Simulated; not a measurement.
# Timings for V2OsRu: PBE and r²SCAN

The system is a crystal of composition V2OsRu. A relaxation of cell and atoms at the r²SCAN level (4 atoms, 14×14×14 k mesh) took 6.1 min, on 1 thread of an Arm Neoverse V1.

Starting cell: 4 atoms, space group Fm-3m, edges of 4.257 Å, angles of 60°, 13.63 Å³ per atom. Relaxations of cell and atoms, run with an electronic-structure code. Settings: a 14×14×14 k mesh.

| Method | Basis | Relaxed volume (Å³/atom) | Gap (eV) | Net moment (μB) | Wall time | Hardware | Notes |
| --- | --- | --- | --- | --- | --- | --- | --- |
| PBE | PAW, 420 eV | 13.67 | none | – | 65 s | 1 thread, Arm Neoverse N1 | no spin polarisation |
| r²SCAN | PAW, 500 eV | 13.55 | none | 1.55 | 6.1 min | 1 thread, Arm Neoverse V1 | spin-polarised; also populations |

No cost ratio is given, since the runs differ in hardware and settings.

The r²SCAN run was launched with `dft run input.yaml --threads 1 --pin off --max-ram 2560MiB --backend cpu --events-out ev --progress --plain --runs-dir out`.

Each time is the wall time of a single run on a host shared with other jobs, which makes it rough. The times of the program are those of a development build of December 2026. With spin, its times can include a search for a lower state. Some runs may not have reached the lowest state. Results belong to these settings; their convergence is not shown here.
